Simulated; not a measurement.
How long does r²SCAN take for C5H6NP?

C5H6NP (SMILES C=Pn1cccc1) has 13 atoms, and is taken here as neutral and with spin multiplicity 1. A run at the r²SCAN-D4/def2-SVP level (132 basis functions) needed 1.8 s, on 4 threads of an Arm Neoverse V1.

Neighbour distances include: P–N 1.72 Å, C–P 1.66 Å, C–N 1.37 to 1.38 Å, C–C 1.36 to 1.42 Å. Single points, run with an electronic-structure code. Hardware for each run: 4 threads of an Arm Neoverse V1.

Method     Basis                     Energy (hartree)  Wall time  Notes
r²SCAN-D4  def2-SVP (132 functions)  −589.74847        1.8 s      no search from other starts
HF         STO-3G (45 functions)     −581.09833        0.18 s

No ratio is drawn from the two times, since the runs differ in settings.

The r²SCAN-D4/def2-SVP run was launched with:
    dft run input.yaml --threads 4 --pin off --max-ram 7830MiB --events-out events.jsonl --progress --plain --runs-dir runs

Times are wall-clock times, each measured once on a shared host, where other jobs can slow it. The program was a development build of December 2026, and later builds may differ in speed. Unless noted, its times include a search for a lower state from other starts. The results hold for the settings shown, and need not be converged.
